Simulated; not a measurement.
# Si4H4: results and run times by method

Si4H4 has 8 atoms, and is taken here with a charge of +1 and with spin multiplicity 2. A run at the CCSD(T)/def2-TZVPP level (224 basis functions) took 3.7 min, on 4 threads of an Intel Xeon 6975P-C (Granite Rapids), building on an earlier run. Every run below took under five minutes.

Neighbour distances: Si–Si 2.30 to 2.53 Å, Si–H 1.49 to 1.76 Å. Single points, computed with an electronic-structure code. Settings: unrestricted; no search from other starts. Each run used 4 threads of an Intel Xeon 6975P-C (Granite Rapids).

| Method | Basis | Energy (hartree) | Correlation energy (hartree) | Wall time | Notes |
| --- | --- | --- | --- | --- | --- |
| PBE-D4 | def2-TZVP (172 functions) | −1159.45262 | – | 2.0 s | started from an earlier run |
| r²SCAN-D4 | def2-TZVP (172 functions) | −1159.91709 | – | 7.0 s | started from an earlier run |
| PBE0-D4 | def2-TZVP (172 functions) | −1159.54506 | – | 6.0 s |  |
| CCSD(T) | def2-TZVPP (224 functions) | −1158.21685 | −0.54125 | 3.7 min | 20 frozen orbitals; started from an earlier run |

No ratio to PBE-D4/def2-TZVP is drawn for r²SCAN-D4/def2-TZVP, PBE0-D4/def2-TZVP or CCSD(T)/def2-TZVPP, because of different settings or a start from an earlier run.

The CCSD(T)/def2-TZVPP run was launched with `dft run in.yaml --threads 4 --pin off --events-out ev --progress --plain --max-ram 4787MiB`.

Times are wall-clock times, each measured once on a host shared with other jobs, which makes it rough. The program was a development build of December 2026, and later builds may differ in speed. The results hold for the settings shown, and need not be converged.
